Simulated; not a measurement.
# Timings for GeNH3OClF: HF and r²SCAN

GeNH3OClF (SMILES [NH3+][O][Ge-]([F])[Cl]) has 8 atoms, and is taken here as neutral and with spin multiplicity 1. A run at the r²SCAN-D4/def2-SVP level (107 basis functions) took 7.8 s, on 1 thread of an AMD EPYC (Zen 3). Every run below took under ten seconds.

Neighbour distances include: Ge–Cl 2.34 Å, Ge–F 1.92 Å, Ge–O 2.08 Å, N–O 1.39 Å. Single points, computed with an electronic-structure code. Each run used 1 thread of an AMD EPYC (Zen 3).

| Method | Basis | Energy (hartree) | HOMO–LUMO gap (eV) | Wall time | Notes |
| --- | --- | --- | --- | --- | --- |
| r²SCAN-D4 | def2-SVP (107 functions) | −2768.14062 | 5.54 | 7.8 s | no search from other starts |
| HF | STO-3G (45 functions) | −2733.66730 | – | 1.1 s |  |

No ratio is drawn from the two times, since the runs differ in settings.

The r²SCAN-D4/def2-SVP run was launched with `dft run input.yaml --threads 1 --pin off --max-ram 2610MiB --events-out events.jsonl --progress --plain --runs-dir runs`.

Each time is the wall time of a single run on a host shared with other jobs, which makes it rough. The times of the program are those of a development build of December 2026. Unless noted, its times include a search for a lower state from other starts. The results hold for the settings shown, and need not be converged.
